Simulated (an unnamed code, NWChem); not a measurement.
# Timings for C2H4ClNOSi: PBE and more

C2H4ClNOSi (SMILES C[SiH](Cl)N=C=O) has 10 atoms, and is taken here as neutral and with spin multiplicity 1.

Neighbour distances at the start include: Si–Cl 2.08 Å, Si–N 1.73 Å, Si–C 1.87 Å, C–O 1.18 Å. Geometry optimisations, run with the unnamed code. Settings: def2-SVP (112 functions). Each one ran with 1 thread of an Arm Neoverse V2.
- PBE-D4: 88 s; energy −957.43966 hartree, dipole 2.46 D
- r²SCAN-D4: 1.7 min; energy −957.84695 hartree, dipole 2.52 D

No ratio is drawn from the two times, because of possibly different numbers of steps.

Another geometry was used too. Neighbour distances include: Si–Cl 2.05 Å, Si–N 1.71 Å, Si–C 1.85 Å, C–O 1.16 Å. Single point with forces, run with NWChem 7.3.0. Settings: 6-31G* (106 functions); Cartesian functions; B3LYP. Result: energy −958.39256 hartree, HOMO–LUMO gap 8.30 eV, dipole 2.62 D.

The B3LYP/6-31G* run was launched with `python run.py`.

Times are wall-clock times, each measured once on a host shared with other jobs, which makes it rough. The times of the unnamed code are those of a development build of December 2026. Unless noted, its times include a search for a lower state from other starts. Results belong to these settings; their convergence is not shown here.
